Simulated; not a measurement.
Timings for TiGe: PBE, HSE06 and more

The system is a crystal of composition TiGe. A run at the HSE06 level (2 atoms, 6×6×6 k mesh) needed 14 s, on 4 threads of an Arm Neoverse V2.

Cell: 2 atoms, space group F-43m, edges of 4.040 Å, angles of 60°, 23.31 Å³ per atom. Single points with forces and stress, computed with an electronic-structure code. Settings: plane waves to 420 eV with PAW; a 6×6×6 k mesh; no spin polarisation.

Method  Gap (eV)  Pressure (GPa)  Wall time  Hardware
PBE     0.15      4.7             0.94 s     4 threads, virtual AMD Turin (Zen 5)
HSE06   0.60      4.2             14 s       4 threads, Arm Neoverse V2
PBE0    1.21      4.1             31 s       4 threads, Intel Xeon Platinum 8259CL (Cascade Lake)

No ratio to PBE is drawn for HSE06 or PBE0, since the runs differ in hardware. The gap is 0.45 eV wider with HSE06 than with PBE.

The HSE06 run was launched with:
    dft run input.yaml --threads 4 --pin off --max-ram 10240MiB --backend cpu --events-out ev --progress --plain --runs-dir out

Each time is the wall time of a single run on a host shared with other jobs, which makes it rough. The times of the program are those of a development build of December 2026. Gaps are read on the k mesh, which can miss the band edges. The results hold for the settings shown, and need not be converged.
